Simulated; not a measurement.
# The cost of calculations on C4H7F2N

C4H7F2N (SMILES FC(F)CN1CC1) has 14 atoms, and is taken here as neutral and with spin multiplicity 1. A run at the r²SCAN-D4/def2-SVP level (133 basis functions) needed 1.4 s, on 4 threads of an Arm Neoverse V2.

Neighbour distances: C–F 1.35 to 1.36 Å, C–N 1.44 Å, C–C 1.48 to 1.53 Å, C–H 1.08 to 1.10 Å. Single points, computed with an electronic-structure code. Hardware for each run: 4 threads of an Arm Neoverse V2.

| Method | Basis | Energy (hartree) | Wall time | Notes |
| --- | --- | --- | --- | --- |
| r²SCAN-D4 | def2-SVP (133 functions) | −410.50331 | 1.4 s | no search from other starts |
| HF | STO-3G (42 functions) | −403.46190 | 0.14 s |  |

No ratio is drawn from the two times, since the runs differ in settings.

The r²SCAN-D4/def2-SVP run was launched with `dft run input.yaml --threads 4 --pin off --max-ram 7830MiB --events-out events.jsonl --progress --plain --runs-dir runs`.

Each time is the wall time of a single run on a shared host, where other jobs can slow it. The times of the program are those of a development build of December 2026. Unless noted, its times include a search for a lower state from other starts. The results hold for the settings shown, and need not be converged.
